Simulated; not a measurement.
C4H12Cl2NiSe2 at 6 levels of theory: results, times and hardware

C4H12Cl2NiSe2 has 21 atoms, and is taken here with a charge of +1 and with spin multiplicity 2. A run at the B2PLYP/def2-TZVP level (411 basis functions) needed 5.5 s, on one NVIDIA H100 GPU and 2 threads of an AMD EPYC 7R13 (Zen 3), building on an earlier run. Every run below took under ten seconds.

Neighbour distances: Ni–Se 2.32 Å, Ni–Cl 2.19 Å, C–Se 1.96 Å, C–H 1.11 Å. Single points, run with an electronic-structure code. Settings: def2-TZVP (411 functions); unrestricted; no search from other starts; density fitting. Each one ran with one NVIDIA H100 GPU and 2 threads of an AMD EPYC 7R13 (Zen 3).

Method     Energy (hartree)  Wall time  Notes
LDA        −7377.46502       4.7 s      started from an earlier run
PBE-D4     −7389.90892       6.0 s      started from an earlier run
r²SCAN-D4  −7391.24593       7.5 s      started from an earlier run
BHLYP-D4   −7391.22172       5.5 s      started from an earlier run
PBE0-D4    −7390.11947       9.0 s
B2PLYP     −7389.98539       5.5 s      37 frozen orbitals; started from an earlier run

No ratio to PBE-D4 is drawn for the higher levels, because of different settings or a start from an earlier run. ⟨S²⟩ of the unrestricted determinant reaches 1.07, against 0.75 for a pure spin state.

The B2PLYP run was launched with:
    dft run in.yaml --threads 2 --pin off --events-out ev --progress --plain --max-ram 22528MiB --backend cuda --devices 0, --max-vram 18GiB

Times are wall-clock times, each measured once on a shared host, where other jobs can slow it. Other jobs may have used the GPU too. The times of the program are those of a development build of December 2026. Results belong to these settings; their convergence is not shown here.
